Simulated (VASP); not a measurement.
# Timings for CaSb2O6: PBE and r²SCAN

The system is a disordered cell of composition CaSb2O6. A run at the r²SCAN level (9 atoms, 4×4×4 shifted k mesh) needed 9.3 min in VASP, with 1 MPI rank on an AMD EPYC 7R13 (Zen 3). Every run below took under ten minutes.

Cell: 9 atoms, edges of 4.915, 5.170 and 5.634 Å, angles of 101.9°, 102.5° and 90.3°, 15.17 Å³ per atom. Single point with forces and stress, run with VASP 6.6.1. Settings: plane waves to 520 eV with PAW (Ca_sv, O, Sb); a 3×3×3 k mesh; no spin polarisation. PBE took 79 s with 1 MPI rank on an AMD EPYC 7R13 (Zen 3). Result: no gap, pressure −0.1 GPa, largest force 3.643 eV/Å.

The forces show that the atoms are well away from equilibrium.

Another structure of this composition: 9 atoms, edges of 5.133, 4.929 and 5.237 Å, angles of 88.6°, 88.9° and 86.7°, 14.69 Å³ per atom. Single point with forces and stress, computed with VASP 6.6.1. Settings: plane waves to 580 eV with PAW (Ca_sv, O, Sb); a 4×4×4 shifted k mesh; no spin polarisation. r²SCAN took 9.3 min with 1 MPI rank on an AMD EPYC 7R13 (Zen 3). Result: no gap, pressure −7.6 GPa, largest force 3.912 eV/Å.

The forces show that the atoms are well away from equilibrium. The time of r²SCAN includes a first step with PBE, which took 2.4 min.

Each step of the r²SCAN run was launched with `mpirun -np 1 vasp_std > vasp.out`.

Times are wall-clock times, each measured once on a host shared with other jobs, which makes it rough. Results belong to these settings; their convergence is not shown here.
